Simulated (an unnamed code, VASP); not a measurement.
# The cost of calculations on HfBi3O

The system is a crystal of composition HfBi3O. A run at the r²SCAN level (5 atoms, 6×6×8 k mesh) took 35 s in the unnamed code, on 1 thread of an Arm Neoverse V2.

Starting cell: 5 atoms, space group P6/mmm, edges of 6.575, 6.575 and 3.849 Å, angles of 90°, 90° and 120°, 28.82 Å³ per atom. Relaxations of cell and atoms, computed with VASP 6.6.1. Settings: plane waves to 600 eV with PAW (Bi_d, Hf_pv, O); a 6×6×10 k mesh; no spin polarisation.
- PBE: relaxed volume 28.47 Å³/atom, no gap
- revPBE: relaxed volume 29.03 Å³/atom, no gap

Another cell: 5 atoms, space group P6/mmm, edges of 6.608, 6.608 and 3.868 Å, angles of 90°, 90° and 120°, 29.25 Å³ per atom. Single point with forces and stress, run with the unnamed code. Settings: plane waves to 500 eV with PAW; a 6×6×8 k mesh; no spin polarisation. r²SCAN took 35 s on 1 thread of an Arm Neoverse V2. Result: no gap, pressure −1.6 GPa.

The r²SCAN run was launched with `dft run input.yaml --threads 1 --pin off --max-ram 2560MiB --backend cpu --events-out ev --progress --plain --runs-dir out`.

Each time is the wall time of a single run on a shared host, where other jobs can slow it. The times of the unnamed code are those of a development build of December 2026. The results hold for the settings shown, and need not be converged.
